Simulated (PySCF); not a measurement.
What BP86 and ωB97X cost for C3N3OOs

C3N3OOs has 8 atoms, and is taken here with a charge of +1 and with spin multiplicity 3, which need not be its ground state. A run at the ωB97X level (130 basis functions) finished in 26 s in PySCF, on 4 threads of an Intel Xeon at 2.5 GHz (Skylake/Cascade Lake), building on an earlier run.

Neighbour distances: Os–O 1.69 Å, Os–C 1.94 Å, C–N 1.19 Å. Single points with forces, computed with PySCF 2.14.0. Settings: Os def2-SVP with ECP60, O def2-SVP, C def2-SVP, N def2-SVP (130 functions); unrestricted; density fitting; started from an earlier run. Hardware for each run: 4 threads of an Intel Xeon at 2.5 GHz (Skylake/Cascade Lake).

Method  Energy (hartree)  Wall time
BP86    −443.91387        19 s
revPBE  −443.78293        23 s
HF      −440.85362        16 s
ωB97X   −443.59944        26 s

No ratio to BP86 is drawn for ωB97X, because of a start from an earlier run. ⟨S²⟩ of the unrestricted determinant reaches 3.56, against 2.00 for a pure spin state.

The ωB97X run was launched with:
    OMP_NUM_THREADS=4 python run.py

Times are wall-clock times, each measured once on a host shared with other jobs, which makes it rough. Results belong to these settings; their convergence is not shown here.
